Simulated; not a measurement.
# The cost of calculations on Ti2Cl

Ti2Cl has 3 atoms, and is taken here with a charge of −1 and with spin multiplicity 1. A run at the PBE0-D4/def2-TZVPD level (142 basis functions) took 15 s, on 4 threads of an Arm Neoverse V1. Every run below took under a minute.

Neighbour distances: Ti–Ti 2.72 Å, Ti–Cl 2.25 Å. Single points, computed with an electronic-structure code. Settings: def2-TZVPD (142 functions). Hardware for each run: 4 threads of an Arm Neoverse V1.

| Method | Energy (hartree) | HOMO–LUMO gap (eV) | Wall time | Notes |
| --- | --- | --- | --- | --- |
| PBE-D4 | −2158.42387 | – | 7.0 s | no search from other starts; started from an earlier run |
| r²SCAN-D4 | −2158.93088 | 0.25 | 31 s | no search from other starts; started from an earlier run |
| PBE0-D4 | −2158.45231 | 1.64 | 15 s |  |

No ratio to PBE-D4 is drawn for r²SCAN-D4 or PBE0-D4, because of different settings or a start from an earlier run. The highest filled level lies above zero in at least one run, where the extra charge is then held only by the finite basis.

The PBE0-D4 run was launched with `dft run in.yaml --threads 4 --pin off --events-out ev --progress --plain --max-ram 3916MiB`.

Each time is the wall time of a single run on a host shared with other jobs, which makes it rough. The times of the program are those of a development build of December 2026. Unless noted, its times include a search for a lower state from other starts. The results hold for the settings shown, and need not be converged.
